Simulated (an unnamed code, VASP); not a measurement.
The cost of calculations on LiLaO2

The system is a crystal of composition LiLaO2. A relaxation of cell and atoms at the r²SCAN+rVV10 level (8 atoms, 6×6×4 k mesh) took 48 s in the unnamed code, on 4 threads of an Arm Neoverse V1.

Starting cell: 8 atoms, space group P4/nmm, edges of 3.470, 3.470 and 9.683 Å, angles of 90°, 14.58 Å³ per atom. Relaxation of cell and atoms, run with the unnamed code. Settings: plane waves to 500 eV with PAW; a 6×6×4 k mesh; no spin polarisation. r²SCAN+rVV10 took 48 s on 4 threads of an Arm Neoverse V1. Result: relaxed volume 14.76 Å³/atom, gap 1.62 eV.

The cell is the same as at the start above. Single point with forces and stress, computed with VASP 6.6.1. Settings: plane waves to 750 eV with PAW (La, Li_sv, O); a 6×6×2 k mesh; no spin polarisation; PBEsol. Result: gap 1.10 eV, pressure −0.1 GPa, largest force 0.025 eV/Å.

The r²SCAN+rVV10 run was launched with:
    dft run input.yaml --threads 4 --pin off --max-ram 4608MiB --backend cpu --events-out ev --progress --plain --runs-dir out

Each time is the wall time of a single run on a shared host, where other jobs can slow it. The unnamed code was a development build of December 2026, and later builds may differ in speed. Gaps are read on the k mesh, which can miss the band edges. Results belong to these settings; their convergence is not shown here.
